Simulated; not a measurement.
# Timings for C3H7NSi: r²SCAN, CCSD(T) and more

C3H7NSi (SMILES NCC#C[SiH3]) has 12 atoms, and is taken here as neutral and with spin multiplicity 1. A run at the CCSD(T)/def2-SVP level (109 basis functions) needed 12 s, on 2 threads of an Intel Xeon Platinum 8259CL (Cascade Lake). Every run below took under a minute.

Neighbour distances include: Si–C 1.82 Å, C–N 1.46 Å, C–C 1.23 to 1.47 Å, Si–H 1.49 Å. Single points, run with an electronic-structure code. Each one ran with 2 threads of an Intel Xeon Platinum 8259CL (Cascade Lake).

| Method | Basis | Energy (hartree) | Correlation energy (hartree) | Wall time | Notes |
| --- | --- | --- | --- | --- | --- |
| MP2 | def2-TZVPP (264 functions) | −461.89171 | −0.81210 | 9.6 s | 9 frozen orbitals |
| CCSD(T) | def2-SVP (109 functions) | −461.52003 | −0.73889 | 12 s | 9 frozen orbitals |

No ratio is drawn from the two times, since the runs differ in settings.

Another geometry was used too. Neighbour distances include: Si–C 1.84 Å, C–N 1.46 Å, C–C 1.21 to 1.46 Å, Si–H 1.46 to 1.47 Å. Single point, computed with an electronic-structure code. Settings: def2-SVP (109 functions); no search from other starts. r²SCAN-D4 took 1.8 s on 2 threads of an Intel Xeon Platinum 8259CL (Cascade Lake). Result: energy −462.34959 hartree, HOMO–LUMO gap 5.41 eV.

The CCSD(T)/def2-SVP run was launched with `dft run input.yaml --threads 2 --pin off --max-ram 5220MiB --events-out events.jsonl --progress --plain --runs-dir runs`.

Each time is the wall time of a single run on a host shared with other jobs, which makes it rough. The program was a development build of December 2026, and later builds may differ in speed. Unless noted, its times include a search for a lower state from other starts. Results belong to these settings; their convergence is not shown here.
